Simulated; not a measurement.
Timings for CH7AlCl2Si: PBE, CCSD(T) and more

CH7AlCl2Si has 12 atoms, and is taken here as neutral and with spin multiplicity 1. A run at the CCSD(T)/def2-TZVPP level (297 basis functions) needed 2.0 min, on 8 threads of an Arm Neoverse V2.

Neighbour distances include: Si–Cl 2.38 Å, Al–Cl 2.10 to 2.26 Å, Al–C 1.93 Å, Si–H 1.48 to 1.72 Å. The geometry comes from a search for a transition state. Single points, run with an electronic-structure code. Each one ran with 8 threads of an Arm Neoverse V2.

Method     Basis                       Energy (hartree)  Correlation energy (hartree)  HOMO–LUMO gap (eV)  Wall time  Notes
LDA        def2-TZVPP (297 functions)  −1489.19373       –                             –                   1.0 s
PBE-D4     def2-TZVPP (297 functions)  −1494.08241       –                             –                   1.5 s
B97M-V     def2-TZVPP (297 functions)  −1494.44174       –                             –                   6.5 s
r²SCAN-D4  def2-TZVPP (297 functions)  −1494.67043       –                             –                   3.1 s
HF         STO-3G (48 functions)       −1475.37995       –                             –                   0.10 s
B3LYP-D4   def2-TZVPP (297 functions)  −1494.90337       –                             –                   2.2 s
PBE0-D4    def2-TZVPP (297 functions)  −1494.22116       –                             6.42                2.6 s
ωB97M-V    def2-TZVPP (297 functions)  −1494.68455       –                             –                   6.5 s
B2PLYP     def2-TZVPP (297 functions)  −1494.26152       –                             –                   3.9 s      21 frozen orbitals
MP2        def2-QZVPP (547 functions)  −1492.85544       −0.85848                      –                   14 s       21 frozen orbitals
RPA@PBE    def2-TZVPP (297 functions)  −1493.27326       −1.38834                      –                   3.4 s      21 frozen orbitals
CCSD(T)    def2-TZVPP (297 functions)  −1492.85258       −0.89957                      –                   2.0 min    21 frozen orbitals

On like hardware and at like settings, B2PLYP/def2-TZVPP took about 2.6 times as long as PBE-D4/def2-TZVPP, RPA@PBE/def2-TZVPP about 2.3 times and CCSD(T)/def2-TZVPP about 82 times. No ratio to PBE-D4/def2-TZVPP is drawn for MP2/def2-QZVPP, since the runs differ in settings.

The CCSD(T)/def2-TZVPP run was launched with:
    dft run in.yaml --threads 8 --pin off --events-out ev --progress --plain --max-ram 19148MiB

Times are wall-clock times, each measured once on a shared host, where other jobs can slow it. The program was a development build of December 2026, and later builds may differ in speed. Unless noted, its times include a search for a lower state from other starts. The results hold for the settings shown, and need not be converged.
